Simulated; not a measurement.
# Sn6 at 6 levels of theory: results, times and hardware

Sn6 has 6 atoms, and is taken here as neutral and with spin multiplicity 1. A run at the CCSD(T)/def2-SVP level (156 basis functions) needed 86 s, on 4 threads of an Intel Xeon Platinum 8488C (Sapphire Rapids), building on an earlier run.

Neighbour distances: Sn–Sn 2.77 to 3.07 Å. Single points, run with an electronic-structure code. Settings: no search from other starts; core potential; started from an earlier run. Hardware for each run: 4 threads of an Intel Xeon Platinum 8488C (Sapphire Rapids).

| Method | Basis | Energy (hartree) | Correlation energy (hartree) | HOMO–LUMO gap (eV) | Dipole (D) | Wall time | Notes |
| --- | --- | --- | --- | --- | --- | --- | --- |
| PBE-D4 | def2-TZVP (300 functions) | −1286.04353 | – | 1.04 | 0.14 | 4.1 s | also forces |
| r²SCAN-D4 | def2-TZVP (300 functions) | −1286.49962 | – | 1.19 | – | 7.0 s |  |
| CAM-B3LYP-D4 | def2-TZVP (300 functions) | −1285.86717 | – | 3.56 | – | 12 s |  |
| PBE0-D4 | def2-TZVP (300 functions) | −1286.06252 | – | 2.05 | – | 10 s |  |
| ωB97X-V | def2-TZVP (300 functions) | −1285.81920 | – | 4.98 | – | 23 s |  |
| CCSD(T) | def2-SVP (156 functions) | −1280.88683 | −0.68853 | – | – | 86 s | 24 frozen orbitals |

No ratio to PBE-D4/def2-TZVP is drawn for the higher levels, since the runs differ in settings.

The CCSD(T)/def2-SVP run was launched with `dft run in.yaml --threads 4 --pin off --events-out ev --progress --plain --max-ram 4787MiB`.

Each time is the wall time of a single run on a host shared with other jobs, which makes it rough. The program was a development build of December 2026, and later builds may differ in speed. The results hold for the settings shown, and need not be converged.
